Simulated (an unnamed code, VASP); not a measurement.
# Ba4HfZr3O12: results and run times by method

The system is a periodic cell of composition Ba4HfZr3O12. A run at the HSE06 level (40 atoms, 1×1×1 k mesh) finished in 2.7 min in VASP, on one NVIDIA H100 GPU and 1 MPI rank on an AMD EPYC 7R13 (Zen 3).

Cell: 40 atoms, edges of 8.345 Å, angles of 90°, 14.53 Å³ per atom. Single point with forces and stress, computed with VASP 6.6.1. Settings: plane waves to 520 eV with PAW (Ba_sv, Hf_pv, O, Zr_sv); a 1×1×1 k mesh; no spin polarisation. HSE06 (PRECFOCK = Fast) took 2.7 min on one NVIDIA H100 GPU and 1 MPI rank on an AMD EPYC 7R13 (Zen 3). Result: gap 4.70 eV, pressure 3.5 GPa, largest force 0.136 eV/Å.

The time of HSE06 includes a first step with PBE, which took 36 s.

Starting cell: 40 atoms, edges of 8.353 Å, angles of 90°, 14.57 Å³ per atom. Relaxation of the atoms and part of the cell, run with the unnamed code. Further output: populations. Settings: plane waves to 420 eV with PAW; a 1×1×1 shifted k mesh; no spin polarisation; symmetry off; PBEsol. Result: relaxed volume 14.53 Å³/atom, gap 4.12 eV.

Each step of the HSE06 run was launched with `mpirun -np 1 vasp_gam > vasp.out`.

Each time is the wall time of a single run on a host shared with other jobs, which makes it rough. Other jobs may have used the GPU too. Gaps are read on the k mesh, which can miss the band edges. The 1×1×1 mesh is coarse, and a denser one would cost more. Results belong to these settings; their convergence is not shown here.
